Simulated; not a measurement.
# C6H18GaSb: results and run times by method

C6H18GaSb has 26 atoms, and is taken here as neutral and with spin multiplicity 3, which need not be its ground state. A run at the PBE0-D4/def2-TZVP level (392 basis functions) needed 1.8 min, on 4 threads of an Arm Neoverse V2.

Neighbour distances: Ga–Sb 2.86 Å, C–Sb 2.18 Å, Ga–C 2.01 Å, C–H 1.11 Å. Single points, run with an electronic-structure code. Settings: def2-TZVP (392 functions); unrestricted; no search from other starts; core potential. Hardware for each run: 4 threads of an Arm Neoverse V2.

| Method | Energy (hartree) | Wall time | Notes |
| --- | --- | --- | --- |
| PBE-D4 | −2403.87288 | 53 s | started from an earlier run |
| r²SCAN-D4 | −2404.43471 | 96 s | started from an earlier run |
| PBE0-D4 | −2403.96376 | 1.8 min |  |

No ratio to PBE-D4 is drawn for r²SCAN-D4 or PBE0-D4, because of different settings or a start from an earlier run.

The PBE0-D4 run was launched with `dft run in.yaml --threads 4 --pin off --events-out ev --progress --plain --max-ram 6963MiB`.

Each time is the wall time of a single run on a host shared with other jobs, which makes it rough. The times of the program are those of a development build of December 2026. The results hold for the settings shown, and need not be converged.
